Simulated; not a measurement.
# What HF and r²SCAN cost for C3H8AlLi

C3H8AlLi has 13 atoms, and is taken here as neutral and with spin multiplicity 1. A run at the r²SCAN-D4/def2-SVP level (109 basis functions) took 2.1 s, on 2 threads of an Arm Neoverse V2. Every run below took under ten seconds.

Neighbour distances include: Al–C 1.93 Å, Li–Al 2.81 Å, C–C 1.52 to 1.54 Å, Li–C 1.98 Å. Single points, computed with an electronic-structure code. Each run used 2 threads of an Arm Neoverse V2.

| Method | Basis | Energy (hartree) | Wall time | Notes |
| --- | --- | --- | --- | --- |
| r²SCAN-D4 | def2-SVP (109 functions) | −368.74408 | 2.1 s | no search from other starts |
| HF | STO-3G (37 functions) | −363.15610 | 0.16 s |  |

No cost ratio is given, since the runs differ in settings.

The r²SCAN-D4/def2-SVP run was launched with `dft run input.yaml --threads 2 --pin off --max-ram 4350MiB --events-out events.jsonl --progress --plain --runs-dir runs`.

Each time is the wall time of a single run on a shared host, where other jobs can slow it. The times of the program are those of a development build of December 2026. Unless noted, its times include a search for a lower state from other starts. Results belong to these settings; their convergence is not shown here.
